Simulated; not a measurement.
# How long does CCSD(T) take for C2H2BCl?

C2H2BCl has 6 atoms, and is taken here as neutral and with spin multiplicity 1. A run at the CCSD(T)/def2-TZVPP level (163 basis functions) finished in 26 s, on 2 threads of an Arm Neoverse V2. Every run below took under a minute.

Neighbour distances include: C–Cl 1.73 Å, C–C 1.31 Å, B–C 1.35 Å, C–H 1.09 Å. Single points, run with an electronic-structure code. Settings: def2-TZVPP (163 functions). Each run used 2 threads of an Arm Neoverse V2.
- PBE-D4: 1.5 s; energy −562.08847 hartree
- r²SCAN-D4: 3.6 s; energy −562.31773 hartree
- B3LYP-D4: 2.1 s; energy −562.44328 hartree
- PBE0-D4: 2.3 s; energy −562.12875 hartree, HOMO–LUMO gap 4.02 eV
- ωB97M-V: 7.0 s; energy −562.34313 hartree
- CCSD(T) (8 frozen orbitals): 26 s; energy −561.67648 hartree, correlation energy −0.65114 hartree

On like hardware and at like settings, r²SCAN-D4 took about 2.4 times as long as PBE-D4, ωB97M-V about 4.7 times and CCSD(T) about 17 times.

The CCSD(T) run was launched with `dft run in.yaml --threads 2 --pin off --events-out ev --progress --plain --max-ram 4352MiB`.

Each time is the wall time of a single run on a shared host, where other jobs can slow it. The program was a development build of December 2026, and later builds may differ in speed. Unless noted, its times include a search for a lower state from other starts. Results belong to these settings; their convergence is not shown here.
